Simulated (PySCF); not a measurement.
# The cost of calculations on EuNO3

EuNO3 has 5 atoms, and is taken here with a charge of +2 and with spin multiplicity 1. A run at the B3LYP level (89 basis functions) took 3.0 s in PySCF, on 2 threads of an Arm Neoverse V2, building on an earlier run. Every run below took under ten seconds.

Neighbour distances: Eu–O 2.17 Å, Eu–N 2.66 Å, N–O 1.15 to 1.32 Å. Single points with forces, run with PySCF 2.14.0. Settings: Eu lcecp-1-SVP with ECP52, O def2-SVP, N def2-SVP (89 functions); density fitting; 6 f electrons in the core, outside the multiplicity; started from an earlier run. Hardware for each run: 2 threads of an Arm Neoverse V2.
- M06-L: 4.9 s; energy −314.73796 hartree, HOMO–LUMO gap 4.65 eV
- r²SCAN: 4.9 s; energy −314.64117 hartree, HOMO–LUMO gap 4.60 eV
- HF: 1.7 s; energy −312.94021 hartree, HOMO–LUMO gap 13.35 eV
- B3LYP: 3.0 s; energy −314.75513 hartree, HOMO–LUMO gap 5.73 eV

No ratio to M06-L is drawn for B3LYP, because of a start from an earlier run.

The B3LYP run was launched with `OMP_NUM_THREADS=2 python run.py`.

Each time is the wall time of a single run on a host shared with other jobs, which makes it rough. The results hold for the settings shown, and need not be converged.
